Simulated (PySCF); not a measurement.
# What KT2 and B3LYP cost for C3H3Cl2FGe

C3H3Cl2FGe (SMILES FC(Cl)(Cl)C#[C][GeH3]) has 10 atoms, and is taken here as neutral and with spin multiplicity 1. An NMR calculation at the B3LYP/pcSseg-1 level (172 basis functions) took 22 s in PySCF, on 1 thread of an Arm Neoverse V1.

Neighbour distances include: Ge–C 1.91 Å, C–Cl 1.78 Å, C–F 1.34 Å, C–C 1.22 to 1.45 Å. NMR calculations, run with PySCF 2.14.0 (with in-house routines). Settings: pcSseg-1 (172 functions); density fitting. Each run used 1 thread of an Arm Neoverse V1.

| Method | Mean C shielding (ppm) | Mean H shielding (ppm) | HOMO–LUMO gap (eV) | Wall time |
| --- | --- | --- | --- | --- |
| KT2 | 83.0 | 26.72 | 5.07 | 26 s |
| KT3 | 84.2 | 27.08 | 5.15 | 26 s |
| B3LYP | 73.3 | 27.04 | 6.89 | 22 s |
| WP04 | 67.7 | 27.67 | 6.26 | 21 s |
| mPW1PW91 | 78.3 | 26.95 | 7.37 | 22 s |

With matching settings and hardware, B3LYP took about 0.83 times as long as KT2. A ratio under one can come from fewer iterations or a quieter host.

Times are wall-clock times, each measured once on a shared host, where other jobs can slow it. Results belong to these settings; their convergence is not shown here.
